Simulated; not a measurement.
# Si4H8O4: results and run times by method

Si4H8O4 has 16 atoms, and is taken here with a charge of −1 and with spin multiplicity 2. A run at the PBE0-D4/def2-SVP level (168 basis functions) needed 23 s, on 4 threads of an Arm Neoverse V1. Every run below took under a minute.

Neighbour distances: Si–O 1.65 Å, Si–H 1.49 Å. Single points, run with an electronic-structure code. Settings: def2-SVP (168 functions); unrestricted; no search from other starts. Hardware for each run: 4 threads of an Arm Neoverse V1.

| Method | Energy (hartree) | Wall time | Notes |
| --- | --- | --- | --- |
| PBE-D4 | −1462.43675 | 16 s | started from an earlier run |
| PBE0-D4 | −1462.54905 | 23 s |  |
| r²SCANh-D4 | −1463.08422 | 25 s | started from an earlier run |

No ratio to PBE-D4 is drawn for PBE0-D4 or r²SCANh-D4, because of different settings or a start from an earlier run. The highest filled level lies above zero in at least one run, where the extra charge is then held only by the finite basis.

The PBE0-D4 run was launched with `dft run in.yaml --threads 4 --pin off --events-out ev --progress --plain --max-ram 4787MiB`.

Times are wall-clock times, each measured once on a host shared with other jobs, which makes it rough. The program was a development build of December 2026, and later builds may differ in speed. The results hold for the settings shown, and need not be converged.
